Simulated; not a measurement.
# Ge5Si3O16: results and run times by method

The system is a periodic cell of composition Ge5Si3O16. A run at the r²SCAN level (72 atoms, 1×1×1 shifted k mesh) took 33 s, on 7 threads of an Arm Neoverse V2. Every run below took under five minutes.

Starting cell: 72 atoms, space group P1, edges of 8.678, 8.678 and 8.418 Å, angles of 90°, 8.81 Å³ per atom. Relaxation of the atoms and part of the cell, run with an electronic-structure code. Further output: populations. Settings: plane waves to 420 eV with PAW; a 1×1×1 shifted k mesh; no spin polarisation; symmetry off. PBEsol took 87 s on 7 threads of an Arm Neoverse V2. Result: relaxed volume 8.82 Å³/atom, gap 3.68 eV.

Another cell: 72 atoms, space group P1, edges of 8.682, 8.688 and 8.423 Å, angles of 90°, 8.82 Å³ per atom. Single point with forces, populations and analysis of states, run with an electronic-structure code. Settings: plane waves to 500 eV with PAW; a 1×1×1 shifted k mesh; no spin polarisation; symmetry off. r²SCAN took 33 s on 7 threads of an Arm Neoverse V2. Result: gap 4.47 eV, largest force 0.119 eV/Å.

The r²SCAN run was launched with `dft run in.yaml --threads 7 --pin off --max-ram 13300MiB --runs-dir r --events-out ev --progress --plain`.

Times are wall-clock times, each measured once on a host shared with other jobs, which makes it rough. The program was a development build of December 2026, and later builds may differ in speed. Gaps are read on the k mesh, which can miss the band edges. The 1×1×1 mesh is coarse, and a denser one would cost more. The results hold for the settings shown, and need not be converged.
